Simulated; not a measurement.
# The cost of calculations on CH2LiS2

CH2LiS2 has 6 atoms, and is taken here as neutral and with spin multiplicity 2. A run at the CCSD(T)/def2-SVP level (69 basis functions) needed 6.0 s, on 1 thread of an Arm Neoverse V1.

Neighbour distances: C–S 1.83 Å, Li–S 2.29 Å, C–H 1.10 Å. Single points, computed with an electronic-structure code. Settings: unrestricted. Each one ran with 1 thread of an Arm Neoverse V1.
- PBE0 (def2-TZVPD, 164 functions; also forces): 15 s; energy −842.93307 hartree, dipole 4.35 D
- MP2 (def2-TZVPP, 162 functions; 11 frozen orbitals): 13 s; energy −842.15254 hartree, correlation energy −0.55174 hartree
- CCSD(T) (def2-SVP, 69 functions; 11 frozen orbitals): 6.0 s; energy −841.72277 hartree, correlation energy −0.44810 hartree

No ratio to PBE0/def2-TZVPD is drawn for MP2/def2-TZVPP or CCSD(T)/def2-SVP, since the runs differ in settings.

Another geometry was used too. Neighbour distances: C–S 1.80 Å, Li–S 2.31 Å, C–H 1.09 Å. Single point, run with an electronic-structure code. Settings: def2-SVP (69 functions); unrestricted; no search from other starts. r²SCAN-D4 took 3.9 s on 1 thread of an Arm Neoverse V1. Result: energy −842.86935 hartree.

The CCSD(T)/def2-SVP run was launched with `dft run input.yaml --threads 1 --pin off --max-ram 2610MiB --events-out events.jsonl --progress --plain --runs-dir runs`.

Times are wall-clock times, each measured once on a host shared with other jobs, which makes it rough. The program was a development build of December 2026, and later builds may differ in speed. Unless noted, its times include a search for a lower state from other starts. Results belong to these settings; their convergence is not shown here.
